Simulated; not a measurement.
# Pd2H3: results and run times by method

Pd2H3 has 5 atoms, and is taken here with a charge of −1 and with spin multiplicity 3, which need not be its ground state. A run at the PBE0-D4/def2-TZVPD level (107 basis functions) took 2.7 s, on 4 threads of an Intel Xeon 6975P-C (Granite Rapids). Every run below took under ten seconds.

Neighbour distances: Pd–Pd 2.57 Å, Pd–H 1.68 to 1.76 Å. Single points, run with an electronic-structure code. Settings: def2-TZVPD (107 functions); unrestricted; no search from other starts; core potential. Each one ran with 4 threads of an Intel Xeon 6975P-C (Granite Rapids).
- PBE-D4 (started from an earlier run): 1.1 s; energy −257.66260 hartree
- r²SCAN-D4 (started from an earlier run): 2.2 s; energy −257.70609 hartree
- PBE0-D4: 2.7 s; energy −257.59040 hartree

No ratio to PBE-D4 is drawn for r²SCAN-D4 or PBE0-D4, because of different settings or a start from an earlier run. The highest filled level lies above zero in at least one run, where the extra charge is then held only by the finite basis.

The PBE0-D4 run was launched with `dft run in.yaml --threads 4 --pin off --events-out ev --progress --plain --max-ram 3916MiB`.

Each time is the wall time of a single run on a shared host, where other jobs can slow it. The times of the program are those of a development build of December 2026. Results belong to these settings; their convergence is not shown here.
